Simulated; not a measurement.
# C3H9O3Pr at 3 levels of theory: results, times and hardware

C3H9O3Pr has 16 atoms, and is taken here with a charge of +1 and with spin multiplicity 2. A run at the PBE0-D4/def2-TZVP level (333 basis functions) needed 94 s, on 4 threads of an Intel Xeon at 2.7 GHz, building on an earlier run. Every run below took under five minutes.

Neighbour distances: Pr–O 2.09 to 2.10 Å, Pr–C 3.45 to 3.47 Å, C–O 1.39 Å, C–H 1.11 Å. Single points, computed with an electronic-structure code. Settings: def2-TZVP (333 functions); unrestricted; no search from other starts; core potential; started from an earlier run. Each one ran with 4 threads of an Intel Xeon at 2.7 GHz.

| Method | Energy (hartree) | Wall time |
| --- | --- | --- |
| PBE-D4 | −861.99196 | 46 s |
| HF | −858.80973 | 2.7 min |
| PBE0-D4 | −861.92384 | 94 s |

No ratio to PBE-D4 is drawn for PBE0-D4, because of a start from an earlier run. ⟨S²⟩ of the unrestricted determinant reaches 1.75, against 0.75 for a pure spin state.

The PBE0-D4 run was launched with `dft run in.yaml --threads 4 --pin off --events-out ev --progress --plain --max-ram 6963MiB`.

Each time is the wall time of a single run on a shared host, where other jobs can slow it. The program was a development build of December 2026, and later builds may differ in speed. The results hold for the settings shown, and need not be converged.
